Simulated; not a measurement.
# BGeNH8O at 4 levels of theory: results, times and hardware

BGeNH8O (SMILES [NH3+][BH2-][O][GeH3]) has 12 atoms, and is taken here as neutral and with spin multiplicity 1. A run at the CCSD(T)/def2-SVP level (114 basis functions) needed 17 s, on 2 threads of an Arm Neoverse V1. Every run below took under a minute.

Neighbour distances include: Ge–O 1.77 Å, B–O 1.44 Å, B–N 1.66 Å, Ge–H 1.54 to 1.55 Å. Single points, computed with an electronic-structure code. Each one ran with 2 threads of an Arm Neoverse V1.

| Method | Basis | Energy (hartree) | Correlation energy (hartree) | HOMO–LUMO gap (eV) | Dipole (D) | Wall time | Notes |
| --- | --- | --- | --- | --- | --- | --- | --- |
| PBE0 | def2-TZVPD (240 functions) | −2236.31365 | – | 6.10 | 4.51 | 10 s | also forces |
| MP2 | def2-TZVPP (253 functions) | −2234.99942 | −0.85345 | – | – | 6.9 s | 12 frozen orbitals |
| CCSD(T) | def2-SVP (114 functions) | −2234.45953 | −0.76680 | – | – | 17 s | 12 frozen orbitals |

No ratio to PBE0/def2-TZVPD is drawn for MP2/def2-TZVPP or CCSD(T)/def2-SVP, since the runs differ in settings.

Another geometry was used too. Neighbour distances include: Ge–O 1.69 Å, B–O 1.44 Å, B–N 1.69 Å, Ge–H 1.50 to 1.52 Å. Single point, computed with an electronic-structure code. Settings: def2-SVP (114 functions); no search from other starts. r²SCAN-D4 took 2.4 s on 2 threads of an Arm Neoverse V1. Result: energy −2236.20849 hartree.

The CCSD(T)/def2-SVP run was launched with `dft run input.yaml --threads 2 --pin off --max-ram 4350MiB --events-out events.jsonl --progress --plain --runs-dir runs`.

Each time is the wall time of a single run on a host shared with other jobs, which makes it rough. The program was a development build of December 2026, and later builds may differ in speed. Unless noted, its times include a search for a lower state from other starts. The results hold for the settings shown, and need not be converged.
